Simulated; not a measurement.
What PBE and r²SCAN cost for TaTe2

The system is a crystal of composition TaTe2. A run at the r²SCAN level (9 atoms, 5×5×3 k mesh) finished in 40 s, on 1 thread of an Intel Xeon 6975P-C (Granite Rapids).

Starting cell: 9 atoms, space group C2/m, edges of 7.837, 7.837 and 9.652 Å, angles of 112°, 112° and 27.2°, 27.79 Å³ per atom. Relaxation of cell and atoms, run with an electronic-structure code. Settings: plane waves to 420 eV with PAW; a 10×10×4 k mesh; no spin polarisation. PBE-D3(BJ) took 6.2 min on 1 thread of an AMD EPYC 9R45 (Zen 5). Result: relaxed volume 25.25 Å³/atom, no gap.

Another cell: 9 atoms, space group C2/m, edges of 9.861, 9.861 and 9.411 Å, angles of 46.7°, 46.7° and 21.4°, 26.60 Å³ per atom. Single point with forces and stress, computed with an electronic-structure code. Settings: plane waves to 500 eV with PAW; a 5×5×3 k mesh; no spin polarisation. r²SCAN took 40 s on 1 thread of an Intel Xeon 6975P-C (Granite Rapids). Result: no gap, pressure 0.1 GPa, largest force 0.362 eV/Å.

The r²SCAN run was launched with:
    dft run input.yaml --threads 1 --pin off --max-ram 2560MiB --backend cpu --events-out ev --progress --plain --runs-dir out

Each time is the wall time of a single run on a shared host, where other jobs can slow it. The program was a development build of December 2026, and later builds may differ in speed. Results belong to these settings; their convergence is not shown here.
